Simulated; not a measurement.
# CaOsN2 at 2 levels of theory: results, times and hardware

The system is a crystal of composition CaOsN2. A run at the r²SCAN level (4 atoms, 12×12×14 k mesh) needed 2.2 min, on 1 thread of an Intel Xeon Platinum 8259CL (Cascade Lake).

Cell: 4 atoms, space group P4/mmm, edges of 3.870, 3.870 and 3.449 Å, angles of 90°, 12.91 Å³ per atom. Single points with forces, stress, bands on a path, DOS, Bader charges, populations and fields on a grid, computed with an electronic-structure code. Settings: a 12×12×14 k mesh; no spin polarisation. Each run used 1 thread of an Intel Xeon Platinum 8259CL (Cascade Lake).
- PBE (plane waves to 420 eV with PAW): 90 s; no gap, pressure 0.0 GPa
- r²SCAN (plane waves to 500 eV with PAW): 2.2 min; no gap, pressure −3.6 GPa

No cost ratio is given, since the runs differ in settings.

The r²SCAN run was launched with `dft run input.yaml --threads 1 --pin off --max-ram 2560MiB --backend cpu --events-out ev --progress --plain --runs-dir out`.

Each time is the wall time of a single run on a host shared with other jobs, which makes it rough. The times of the program are those of a development build of December 2026. The results hold for the settings shown, and need not be converged.
